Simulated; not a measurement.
# Timings for Mg3H4: PBE, CCSD(T) and more

Mg3H4 has 7 atoms, and is taken here as neutral and with spin multiplicity 3, which need not be its ground state. A run at the CCSD(T)/def2-TZVPP level (152 basis functions) took 2.2 min, on 4 threads of an Arm Neoverse V2, building on an earlier run. Every run below took under five minutes.

Neighbour distances: Mg–Mg 2.59 to 2.87 Å, Mg–H 1.82 to 2.10 Å. Single points, run with an electronic-structure code. Settings: unrestricted; no search from other starts. Hardware for each run: 4 threads of an Arm Neoverse V2.

| Method | Basis | Energy (hartree) | Correlation energy (hartree) | Wall time | Notes |
| --- | --- | --- | --- | --- | --- |
| LDA | def2-TZVP (120 functions) | −599.67689 | – | 0.75 s | started from an earlier run |
| PBE-D4 | def2-TZVP (120 functions) | −602.19045 | – | 1.5 s | started from an earlier run |
| B97M-V | def2-TZVP (120 functions) | −602.45874 | – | 7.0 s | started from an earlier run |
| r²SCAN-D4 | def2-TZVP (120 functions) | −602.49387 | – | 3.5 s | started from an earlier run |
| HF | 6-31G (47 functions) | −601.03870 | – | 0.20 s |  |
| B3LYP-D4 | 6-31G (47 functions) | −602.58245 | – | 1.2 s |  |
| HSE06-D4 | def2-TZVP (120 functions) | −602.23602 | – | 1.9 s | started from an earlier run |
| ωB97M-V | def2-TZVP (120 functions) | −602.50404 | – | 6.5 s | started from an earlier run |
| PBE-QIDH | def2-TZVP (120 functions) | −602.13750 | – | 2.4 s | 3 frozen orbitals; started from an earlier run |
| MP2 | def2-TZVP (120 functions) | −601.71060 | −0.60258 | 0.90 s | 3 frozen orbitals; started from an earlier run |
| RPA@PBE | def2-TZVP (120 functions) | −602.08992 | −1.01663 | 2.3 s | 3 frozen orbitals; started from an earlier run |
| CCSD(T) | def2-TZVPP (152 functions) | −601.78520 | −0.67582 | 2.2 min | 3 frozen orbitals; started from an earlier run |

No ratio to PBE-D4/def2-TZVP is drawn for the higher levels, because of different settings or a start from an earlier run.

The CCSD(T)/def2-TZVPP run was launched with `dft run in.yaml --threads 4 --pin off --events-out ev --progress --plain --max-ram 3916MiB`.

Each time is the wall time of a single run on a host shared with other jobs, which makes it rough. The times of the program are those of a development build of December 2026. Results belong to these settings; their convergence is not shown here.
